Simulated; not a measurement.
The cost of calculations on Hf4Si2

Hf4Si2 has 6 atoms, and is taken here with a charge of +1 and with spin multiplicity 2. A run at the RPA@PBE/def2-TZVP level (234 basis functions) finished in 27 s, on 4 threads of an Arm Neoverse V2, building on an earlier run.

Neighbour distances: Hf–Hf 2.79 to 4.09 Å, Hf–Si 2.55 to 3.47 Å, Si–Si 2.55 Å. Single points, run with an electronic-structure code. Settings: def2-TZVP (234 functions); unrestricted; no search from other starts; core potential; started from an earlier run. Hardware for each run: 4 threads of an Arm Neoverse V2.

Method      Energy (hartree)  Correlation energy (hartree)  Wall time  Notes
PBE-D4      −770.55296        –                             34 s       also forces
r²SCAN-D4   −770.73452        –                             74 s
B3LYP-D4    −770.77464        –                             48 s
PBE0-D4     −770.41464        –                             50 s
r²SCANh-D4  −770.65010        –                             88 s
PBE-QIDH    −769.85725        –                             38 s       10 frozen orbitals
MP2         −768.72100        −1.42736                      23 s       10 frozen orbitals
RPA@PBE     −769.25996        −2.13324                      27 s       10 frozen orbitals

No ratio to PBE-D4 is drawn for the higher levels, since the runs differ in settings. ⟨S²⟩ of the unrestricted determinant reaches 3.56, against 0.75 for a pure spin state.

The RPA@PBE run was launched with:
    dft run in.yaml --threads 4 --pin off --events-out ev --progress --plain --max-ram 4787MiB

Times are wall-clock times, each measured once on a host shared with other jobs, which makes it rough. The program was a development build of December 2026, and later builds may differ in speed. Results belong to these settings; their convergence is not shown here.
